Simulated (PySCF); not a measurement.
# The cost of calculations on C4H2N2SSe

C4H2N2SSe (SMILES N#Cc1csc([SeH])n1) has 10 atoms, and is taken here as neutral and with spin multiplicity 1. A run at the PBE0/def2-SVP level (144 basis functions) finished in 6.5 s in PySCF, on 1 thread of an Arm Neoverse V2. Every run below took under a minute.

Neighbour distances include: C–Se 1.87 Å, C–S 1.71 to 1.76 Å, C–N 1.15 to 1.36 Å, C–C 1.37 to 1.41 Å. Single point, run with PySCF 2.14.0 (with in-house routines). Settings: def2-SVP (144 functions); density fitting; continuum solvent, tetrahydrofuran. PBE0 took 6.5 s on 1 thread of an Arm Neoverse V2. Result: energy −3061.51247 hartree, HOMO–LUMO gap 5.18 eV, dipole 7.10 D.

The geometry is the same as above. NMR calculation, run with PySCF 2.14.0 (with in-house routines). Settings: pcSseg-1 (177 functions); density fitting; continuum solvent, tetrahydrofuran. KT2 took 13 s on 1 thread of an Arm Neoverse V2. Result: mean C shielding 54.8 ppm, mean H shielding 25.15 ppm, HOMO–LUMO gap 3.36 eV.

Each time is the wall time of a single run on a host shared with other jobs, which makes it rough. Results belong to these settings; their convergence is not shown here.
